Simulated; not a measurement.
Zr6In2O15: results and run times by method

The system is a periodic cell of composition Zr6In2O15. A relaxation of cell and atoms at the r²SCAN level (23 atoms, 2×4×4 k mesh) finished in 4.2 min, on 8 threads of an Intel Xeon Platinum 8259CL (Cascade Lake). Every run below took under five minutes.

Starting cell: 23 atoms, space group P1, edges of 10.249, 5.182 and 5.308 Å, angles of 90°, 99.6° and 90°, 12.09 Å³ per atom. Relaxations of cell and atoms, computed with an electronic-structure code. Settings: a 2×4×4 k mesh; no spin polarisation.

Method  Basis                         Relaxed volume (Å³/atom)  Gap (eV)  Wall time  Hardware
PBE     PAW (an earlier set), 420 eV  13.00                     2.92      90 s       8 threads, AMD EPYC 9R45 (Zen 5)
PBEsol  PAW (an earlier set), 420 eV  12.36                     2.49      37 s       8 threads, AMD EPYC 9R45 (Zen 5)
r²SCAN  PAW (an earlier set), 500 eV  12.50                     3.04      4.2 min    8 threads, Intel Xeon Platinum 8259CL (Cascade Lake)

No ratio to PBE is drawn for r²SCAN, since the runs differ in hardware and settings.

The r²SCAN run was launched with:
    dft run input.yaml --threads 8 --pin off --max-ram 24576MiB --backend cpu --events-out ev --progress --plain --runs-dir out

Times are wall-clock times, each measured once on a host shared with other jobs, which makes it rough. The program was a development build of December 2026, and later builds may differ in speed. Gaps are read on the k mesh, which can miss the band edges. Results belong to these settings; their convergence is not shown here.
